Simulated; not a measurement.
# What PBEsol and HSE06 cost for Mg31NbS32

The system is a supercell of composition Mg31NbS32. A run at the HSE06 level (64 atoms, 1×1×1 shifted k mesh) finished in 36 s, on one NVIDIA GB200 GPU and 8 threads of an Arm Neoverse V2. Every run below took under a minute.

Cell: 64 atoms, edges of 11.303 Å, angles of 90°, 22.56 Å³ per atom. Single point with forces, populations and analysis of states, computed with an electronic-structure code. Settings: plane waves to 420 eV with PAW; a 1×1×1 shifted k mesh; spin-polarised; symmetry off. HSE06 took 36 s on one NVIDIA GB200 GPU and 8 threads of an Arm Neoverse V2. Result: largest force 0.456 eV/Å.

At one k point in this cell, the results of HSE06 may be off.

Starting cell: 64 atoms, edges of 11.303 Å, angles of 90°, 22.56 Å³ per atom. Its atoms' positions may differ from those above. Relaxation of the atoms, run with an electronic-structure code. Further output: populations. Settings: plane waves to 420 eV with PAW; a 1×1×1 shifted k mesh; spin-polarised; symmetry off. PBEsol took 9.7 s on one NVIDIA GB200 GPU and 8 threads of an Arm Neoverse V2. Result: gap 0.19 eV, net moment 3.00 μB.

The HSE06 run was launched with `dft run in.yaml --threads 8 --pin off --max-ram 118750MiB --runs-dir r --events-out ev --progress --plain --backend cuda --devices 0, --max-vram 170GiB`.

Times are wall-clock times, each measured once on a host shared with other jobs, which makes it rough. Other jobs may have used the GPU too. The times of the program are those of a development build of December 2026. With spin, its times can include a search for a lower state. Gaps lie between the cell's highest filled and lowest empty level on the k mesh. The results hold for the settings shown, and need not be converged.
